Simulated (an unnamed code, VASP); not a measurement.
# How long does PBE0 take for YAu3?

The system is a crystal of composition YAu3. A run at the PBE0 level (4 atoms, 3×3×3 k mesh) needed 14 min in VASP, with 1 MPI rank on an AMD EPYC 7R13 (Zen 3).

Starting cell: 4 atoms, space group Pm-3m, edges of 4.284 Å, angles of 90°, 19.66 Å³ per atom. Relaxations of cell and atoms, computed with the unnamed code. Settings: no spin polarisation.
- PBE (plane waves to 420 eV with PAW; 4×4×4 mesh): relaxed volume 20.59 Å³/atom, no gap
- r²SCAN (plane waves to 500 eV with PAW; 12×12×12 mesh): relaxed volume 20.23 Å³/atom, no gap

Another cell: 4 atoms, space group Pm-3m, edges of 4.268 Å, angles of 90°, 19.44 Å³ per atom. Single point, run with VASP 6.6.1. Settings: plane waves to 400 eV with PAW (Au, Y_sv); a 3×3×3 k mesh; no spin polarisation. PBE0 took 14 min with 1 MPI rank on an AMD EPYC 7R13 (Zen 3). Result: no gap, pressure 5.3 GPa.

The time of PBE0 includes a first step with PBE, which took 8.8 s. A busy host probably lengthened the run of PBE0.

Each step of the PBE0 run was launched with `mpirun -np 1 vasp_std > vasp.out`.

Times are wall-clock times, each measured once on a shared host, where other jobs can slow it. The 3×3×3 mesh is coarse, and a denser one would cost more. The results hold for the settings shown, and need not be converged.
